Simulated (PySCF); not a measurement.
# C9H11F: results and run times by method

C9H11F (SMILES CC(C)(F)c1ccccc1) has 21 atoms, and is taken here as neutral and with spin multiplicity 1. A run at the PBE0/def2-SVPD level (291 basis functions) needed 42 s in PySCF, on 1 thread of an Arm Neoverse V2.

Neighbour distances: C–F 1.39 Å, C–C 1.39 to 1.52 Å, C–H 1.09 to 1.10 Å. NMR calculation with field gradients, run with PySCF 2.14.0 (with in-house routines). Settings: pcSseg-1 (225 functions); density fitting; continuum solvent, chloroform. WP04 took 53 s on 1 thread of an Arm Neoverse V2. Result: mean C shielding 64.2 ppm, mean H shielding 27.36 ppm, HOMO–LUMO gap 5.91 eV.

The geometry is the same as above. Single point, computed with PySCF 2.14.0 (with in-house routines). Settings: def2-SVPD (291 functions); density fitting; continuum solvent, chloroform. PBE0 took 42 s on 1 thread of an Arm Neoverse V2. Result: energy −448.62033 hartree, HOMO–LUMO gap 6.84 eV, dipole 2.16 D.

Each time is the wall time of a single run on a host shared with other jobs, which makes it rough. Results belong to these settings; their convergence is not shown here.
